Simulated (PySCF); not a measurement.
The cost of calculations on C7H13P

C7H13P (SMILES C1CP2CCC1CC2) has 21 atoms, and is taken here as neutral and with spin multiplicity 1. An NMR calculation at the PBE0/pcSseg-1 level (208 basis functions) took 29 s in PySCF, on 1 thread of an Intel Xeon 6975P-C (Granite Rapids). Every run below took under a minute.

Neighbour distances: C–P 1.86 Å, C–C 1.53 to 1.54 Å, C–H 1.10 Å. NMR calculations, computed with PySCF 2.14.0 (with in-house routines). Settings: pcSseg-1 (208 functions); density fitting. Each one ran with 1 thread of an Intel Xeon 6975P-C (Granite Rapids).

Method  Mean C shielding (ppm)  Mean H shielding (ppm)  HOMO–LUMO gap (eV)  Wall time  Notes
KT3     157.6                   29.85                   5.40                42 s
PBE0    162.5                   29.79                   7.67                29 s       continuum solvent, methanol

No ratio is drawn from the two times, since the runs differ in settings.

Times are wall-clock times, each measured once on a shared host, where other jobs can slow it. Results belong to these settings; their convergence is not shown here.
